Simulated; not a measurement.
# Timings for PbTeF6: PBEsol and r²SCAN

The system is a crystal of composition PbTeF6. A relaxation of cell and atoms at the r²SCAN+rVV10 level (8 atoms, 6×6×6 k mesh) finished in 36 s, on 4 threads of an Arm Neoverse V1. Every run below took under ten minutes.

Starting cell: 8 atoms, space group R-3, edges of 4.869 Å, angles of 96.5°, 14.13 Å³ per atom. Relaxation of cell and atoms, computed with an electronic-structure code. Settings: plane waves to 500 eV with PAW; a 6×6×6 k mesh; no spin polarisation. r²SCAN+rVV10 took 36 s on 4 threads of an Arm Neoverse V1. Result: relaxed volume 13.70 Å³/atom, gap 3.74 eV.

Starting cell: 8 atoms, space group P1, edges of 6.436, 6.417 and 6.340 Å, angles of 59.3°, 58.6° and 58.5°, 22.50 Å³ per atom. Relaxation of cell and atoms, run with an electronic-structure code. Settings: plane waves to 420 eV with PAW; a 4×4×4 k mesh; no spin polarisation. PBEsol took 5.5 min on 4 threads of an Arm Neoverse V1. Result: relaxed volume 22.36 Å³/atom, gap 4.01 eV.

The r²SCAN+rVV10 run was launched with `dft run input.yaml --threads 4 --pin off --max-ram 4608MiB --backend cpu --events-out ev --progress --plain --runs-dir out`.

Each time is the wall time of a single run on a host shared with other jobs, which makes it rough. The times of the program are those of a development build of December 2026. Gaps are read on the k mesh, which can miss the band edges. Results belong to these settings; their convergence is not shown here.
